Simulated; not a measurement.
# What PBEsol and HSE06 cost for Si16BiN24

The system is a supercell of composition Si16BiN24 with a charge of −2 per cell. A run at the HSE06 level (41 atoms, 1×1×1 shifted k mesh) needed 2.1 min, on 7 threads of an Arm Neoverse V2. Every run below took under five minutes.

Starting cell: 41 atoms, edges of 7.625, 7.625 and 8.731 Å, angles of 90°, 90° and 120°, 10.72 Å³ per atom. Relaxation of the atoms, run with an electronic-structure code. Further output: populations. Settings: plane waves to 420 eV with PAW; a 1×1×1 shifted k mesh; spin-polarised; symmetry off. PBEsol took 2.9 min on 7 threads of an Arm Neoverse V2. Result: gap 0.83 eV, net moment 1.00 μB.

Cell: 41 atoms, edges of 7.625, 7.625 and 8.731 Å, angles of 90°, 90° and 120°, 10.72 Å³ per atom. Its atoms' positions may differ from those above. Single point with forces, populations and analysis of states, computed with an electronic-structure code. Settings: plane waves to 420 eV with PAW; a 1×1×1 shifted k mesh; spin-polarised; symmetry off. HSE06 took 2.1 min on 7 threads of an Arm Neoverse V2. Result: gap 2.53 eV, largest force 0.568 eV/Å, net moment 1.00 μB.

The forces show that the atoms are well away from equilibrium.

The HSE06 run was launched with `dft run in.yaml --threads 7 --pin off --max-ram 13300MiB --runs-dir r --events-out ev --progress --plain`.

Times are wall-clock times, each measured once on a shared host, where other jobs can slow it. The program was a development build of December 2026, and later builds may differ in speed. With spin, its times can include a search for a lower state. Gaps lie between the cell's highest filled and lowest empty level on the k mesh. The 1×1×1 mesh is coarse, and a denser one would cost more. The results hold for the settings shown, and need not be converged.
